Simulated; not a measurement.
# C8H24Si3: results and run times by method

C8H24Si3 has 35 atoms, and is taken here with a charge of −1 and with spin multiplicity 2. A run at the PBE0-D4/def2-TZVP level (503 basis functions) took 9.0 s, on one NVIDIA H100 GPU and 2 threads of an AMD EPYC 7R13 (Zen 3).

Neighbour distances: Si–Si 2.36 Å, Si–C 1.90 to 1.91 Å, C–H 1.11 Å. Single points, computed with an electronic-structure code. Settings: unrestricted; no search from other starts.

| Method | Basis | Energy (hartree) | Wall time | Hardware | Notes |
| --- | --- | --- | --- | --- | --- |
| PBE-D4 | def2-TZVP (503 functions) | −1187.09700 | 8.5 s | 1 × NVIDIA H100 + 2 threads, AMD EPYC 7R13 (Zen 3) | density fitting; started from an earlier run |
| PBE0-D4 | def2-SVP (286 functions) | −1186.57481 | 1.9 min | 6 threads, Intel Xeon at 2.5 GHz |  |
| PBE0-D4 | def2-TZVP (503 functions) | −1187.23655 | 9.0 s | 1 × NVIDIA H100 + 2 threads, AMD EPYC 7R13 (Zen 3) | density fitting |

No ratio to PBE-D4/def2-TZVP is drawn for PBE0-D4/def2-SVP or PBE0-D4/def2-TZVP, since the runs differ in hardware or settings. The highest filled level lies above zero in at least one run, where the extra charge is then held only by the finite basis.

The PBE0-D4/def2-TZVP run was launched with `dft run in.yaml --threads 2 --pin off --events-out ev --progress --plain --max-ram 32768MiB --backend cuda --devices 0, --max-vram 18GiB`.

Each time is the wall time of a single run on a host shared with other jobs, which makes it rough. Other jobs may have used the GPU too. The program was a development build of December 2026, and later builds may differ in speed. Results belong to these settings; their convergence is not shown here.
